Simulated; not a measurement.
# What PBE and HSE06 cost for HfTiO4

The system is a crystal of composition HfTiO4. A run at the HSE06 level (12 atoms, 4×4×4 k mesh) finished in 2.7 min, on one NVIDIA H100 GPU and 2 threads of an AMD EPYC 7R13 (Zen 3). Every run below took under five minutes.

Cell: 12 atoms, space group Pc, edges of 4.845, 5.328 and 5.003 Å, angles of 90°, 95° and 90°, 10.72 Å³ per atom. Single points with forces, stress and bands on a path, run with an electronic-structure code. Settings: no spin polarisation. Hardware for each run: one NVIDIA H100 GPU and 2 threads of an AMD EPYC 7R13 (Zen 3).

| Method | Basis | k mesh | Gap (eV) | Pressure (GPa) | Largest force (eV/Å) | Wall time | Notes |
| --- | --- | --- | --- | --- | --- | --- | --- |
| PBE | PAW, 420 eV | 6×6×6 | 3.25 | 5.5 | 0.090 | 57 s | also fields on a grid |
| r²SCAN | PAW, 500 eV | 6×6×6 | 3.65 | 0.0 | 0.001 | 93 s | also fields on a grid |
| HSE06 | PAW, 420 eV | 4×4×4 | 4.91 | −1.4 | 0.256 | 2.7 min |  |
| PBE0 | PAW, 420 eV | 4×4×4 | 5.67 | −1.4 | 0.270 | 2.4 min |  |

No ratio to PBE is drawn for r²SCAN, HSE06 or PBE0, since the runs differ in settings.

Starting cell: 12 atoms, space group Pc, edges of 4.983, 4.993 and 5.387 Å, angles of 90°, 96.6° and 90°, 11.09 Å³ per atom. Relaxation of cell and atoms, computed with an electronic-structure code. Settings: plane waves to 500 eV with PAW; a 6×6×4 k mesh; no spin polarisation. r²SCAN took 37 s on one NVIDIA H100 GPU and 2 threads of an AMD EPYC 7R13 (Zen 3). Result: relaxed volume 10.82 Å³/atom, gap 3.36 eV.

Each time is the wall time of a single run on a host shared with other jobs, which makes it rough. Other jobs may have used the GPU too. The program was a development build of December 2026, and later builds may differ in speed. Gaps are read on the k mesh, which can miss the band edges. Results belong to these settings; their convergence is not shown here.
